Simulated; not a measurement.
# CH6LiSbSi: results and run times by method

CH6LiSbSi has 10 atoms, and is taken here as neutral and with spin multiplicity 1. A run at the r²SCAN-D4/def2-SVP level (97 basis functions) needed 2.3 s, on 2 threads of an Arm Neoverse V2. Every run below took under ten seconds.

Neighbour distances include: Si–Sb 2.88 Å, C–Sb 2.02 Å, Li–Sb 2.72 Å, Si–C 1.78 Å. No bond of normal length joins its 5 pieces, which come within 0.81 Å. Single points, computed with an electronic-structure code. Each run used 2 threads of an Arm Neoverse V2.
- r²SCAN-D4 (def2-SVP, 97 functions; no search from other starts; core potential): 2.3 s; energy −578.62119 hartree
- HF (STO-3G, 52 functions): 0.48 s; energy −6584.89188 hartree

No cost ratio is given, since the runs differ in settings.

The r²SCAN-D4/def2-SVP run was launched with `dft run input.yaml --threads 2 --pin off --max-ram 4350MiB --events-out events.jsonl --progress --plain --runs-dir runs`.

Each time is the wall time of a single run on a host shared with other jobs, which makes it rough. The times of the program are those of a development build of December 2026. Unless noted, its times include a search for a lower state from other starts. The results hold for the settings shown, and need not be converged.
